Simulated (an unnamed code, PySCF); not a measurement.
# C2F: results and run times by method

C2F has 3 atoms, and is taken here as neutral and with spin multiplicity 2. A run at the CCSDT(Q)/cc-pVTZ level (90 basis functions) took 1.9 min in the unnamed code, on one NVIDIA H100 GPU and 2 threads of an AMD EPYC 7R13 (Zen 3).

Neighbour distances: C–F 1.29 Å, C–C 1.44 Å. Single points, run with the unnamed code.

| Method | Basis | Energy (hartree) | Correlation energy (hartree) | Wall time | Hardware | Notes |
| --- | --- | --- | --- | --- | --- | --- |
| PBE | cc-pVTZ (90 functions) | −175.66678 | – | 6.0 s | 1 × NVIDIA H100 + 2 threads, AMD EPYC 7R13 (Zen 3) | unrestricted |
| r²SCAN | cc-pVTZ (90 functions) | −175.76756 | – | 8.0 s | 1 × NVIDIA H100 + 2 threads, AMD EPYC 7R13 (Zen 3) | unrestricted |
| HF | cc-pVTZ (90 functions) | −175.01027 | – | 3.2 s | 1 thread, AMD EPYC 7R13 (Zen 3) | unrestricted |
| B3LYP | cc-pVTZ (90 functions) | −175.85199 | – | 5.5 s | 1 × NVIDIA H100 + 2 threads, AMD EPYC 7R13 (Zen 3) | unrestricted |
| PBE0 | cc-pVTZ (90 functions) | −175.65694 | – | 4.6 s | 1 × NVIDIA H100 + 2 threads, AMD EPYC 7R13 (Zen 3) | unrestricted |
| ωB97M-V | cc-pVTZ (90 functions) | −175.79791 | – | 9.0 s | 1 × NVIDIA H100 + 2 threads, AMD EPYC 7R13 (Zen 3) | unrestricted |
| B2PLYP | cc-pVTZ (90 functions) | −175.72849 | – | 10 s | 1 × NVIDIA H100 + 2 threads, AMD EPYC 7R13 (Zen 3) | 3 frozen orbitals; unrestricted |
| MP2 | cc-pVDZ (42 functions) | −175.32098 | −0.38751 | 0.96 s | 1 thread, Arm Neoverse V1 | no frozen orbitals; restricted open-shell |
| RPA@PBE | cc-pVTZ (90 functions) | −175.76880 | −0.83419 | 18 s | 1 × NVIDIA H100 + 2 threads, AMD EPYC 7R13 (Zen 3) | 3 frozen orbitals; unrestricted |
| CCSD(T) | cc-pVTZ (90 functions) | −175.53634 | −0.52606 | 20 s | 1 × NVIDIA H100 + 2 threads, AMD EPYC 7R13 (Zen 3) | 3 frozen orbitals; unrestricted |
| CCSD(T) | def2-QZVPP (171 functions) | −175.58693 | −0.56084 | 5.9 min | 4 threads, Arm Neoverse V1 | 3 frozen orbitals; unrestricted |
| CCSDT(Q) | cc-pVTZ (90 functions) | −175.54388 | −0.53360 | 1.9 min | 1 × NVIDIA H100 + 2 threads, AMD EPYC 7R13 (Zen 3) | 3 frozen orbitals; unrestricted |

No ratio to PBE/cc-pVTZ is drawn for the higher levels, because of different hardware or settings or searches for a lower state. ⟨S²⟩ of the unrestricted determinant reaches 1.58, against 0.75 for a pure spin state. CCSDT(Q)/cc-pVTZ lies 7.54 millihartree below CCSD(T)/cc-pVTZ. The T1 diagnostic reaches 0.092, so coupled cluster is less dependable here than usual.

Another geometry was used too. Neighbour distances: C–F 1.26 Å, C–C 1.27 Å. Single points, computed with PySCF 2.14.0 (with in-house routines). Settings: unrestricted.

| Method | Basis | Energy (hartree) | Correlation energy (hartree) | Dipole (D) | Notes |
| --- | --- | --- | --- | --- | --- |
| PBE-D3(BJ) | def2-TZVP (93 functions) | −175.71406 | – | 1.85 | density fitting |
| r²SCAN-D3(BJ) | def2-TZVP (93 functions) | −175.81428 | – | 1.90 | density fitting |
| HF | def2-TZVP (93 functions) | −175.04106 | – | 1.85 | density fitting |
| PBE0-D3(BJ) | def2-TZVP (93 functions) | −175.70775 | – | 1.96 | density fitting |
| MP2 | ma-def2-TZVP (105 functions) | −175.53238 | −0.49079 | – | 3 frozen orbitals |
| CCSD(T) | ma-def2-TZVP (105 functions) | −175.58007 | −0.53848 | – | 3 frozen orbitals |

MP2/ma-def2-TZVP gives 91 % of the correlation energy of CCSD(T)/ma-def2-TZVP. The T1 diagnostic reaches 0.077, so coupled cluster is less dependable here than usual.

The CCSDT(Q)/cc-pVTZ run was launched with `dft run in.yaml --threads 2 --pin off --events-out ev --progress --plain --max-ram 24576MiB --backend cuda --devices 0, --max-vram 18GiB`.

Times are wall-clock times, each measured once on a shared host, where other jobs can slow it. Other jobs may have used the GPU too. The unnamed code was a development build of December 2026, and later builds may differ in speed. Unless noted, its times include a search for a lower state from other starts. Results belong to these settings; their convergence is not shown here.
